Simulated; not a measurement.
# What HF and r²SCAN cost for C5H4ClN3

C5H4ClN3 (SMILES C#Cc1nc(Cl)n(C)n1) has 13 atoms, and is taken here as neutral and with spin multiplicity 1. A run at the r²SCAN-D4/def2-SVP level (150 basis functions) finished in 2.2 s, on 4 threads of an Arm Neoverse V1. Every run below took under ten seconds.

Neighbour distances include: C–Cl 1.69 Å, N–N 1.33 Å, C–N 1.31 to 1.43 Å, C–C 1.20 to 1.41 Å. Single points, computed with an electronic-structure code. Each one ran with 4 threads of an Arm Neoverse V1.

| Method | Basis | Energy (hartree) | Wall time | Notes |
| --- | --- | --- | --- | --- |
| r²SCAN-D4 | def2-SVP (150 functions) | −816.67027 | 2.2 s | no search from other starts |
| HF | STO-3G (53 functions) | −805.03592 | 0.24 s |  |

No ratio is drawn from the two times, since the runs differ in settings.

The r²SCAN-D4/def2-SVP run was launched with `dft run input.yaml --threads 4 --pin off --max-ram 7830MiB --events-out events.jsonl --progress --plain --runs-dir runs`.

Times are wall-clock times, each measured once on a host shared with other jobs, which makes it rough. The program was a development build of December 2026, and later builds may differ in speed. Unless noted, its times include a search for a lower state from other starts. The results hold for the settings shown, and need not be converged.
